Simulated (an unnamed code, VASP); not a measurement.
# How long does HSE06 take for PrS?

The system is a crystal of composition PrS. A run at the HSE06 level (4 atoms, 2×4×4 k mesh) finished in 22 s in the unnamed code, on 4 threads of an Arm Neoverse V2.

Cell: 4 atoms, space group Fm-3m, edges of 8.099, 4.050 and 4.050 Å, angles of 60°, 23.48 Å³ per atom. Single point with forces, stress and fields on a grid, computed with the unnamed code. Settings: plane waves to 420 eV with PAW; a 2×4×4 k mesh; no spin polarisation. HSE06 took 22 s on 4 threads of an Arm Neoverse V2. Result: no gap, pressure 0.0 GPa.

Another cell: 2 atoms, space group Fm-3m, edges of 4.054 Å, angles of 60°, 23.56 Å³ per atom. Single point with populations and fields on a grid, computed with VASP 6.6.1. Settings: plane waves to 600 eV with PAW (Pr, S); an 11×11×11 k mesh; spin-polarised; PBE. Result: no gap, pressure 1.7 GPa, net moment 2.45 μB.

The HSE06 run was launched with `dft run input.yaml --threads 4 --pin off --max-ram 10240MiB --backend cpu --events-out ev --progress --plain --runs-dir out`.

Times are wall-clock times, each measured once on a shared host, where other jobs can slow it. The times of the unnamed code are those of a development build of December 2026. The 2×4×4 mesh is coarse, and a denser one would cost more. Some runs may not have reached the lowest state. The results hold for the settings shown, and need not be converged.
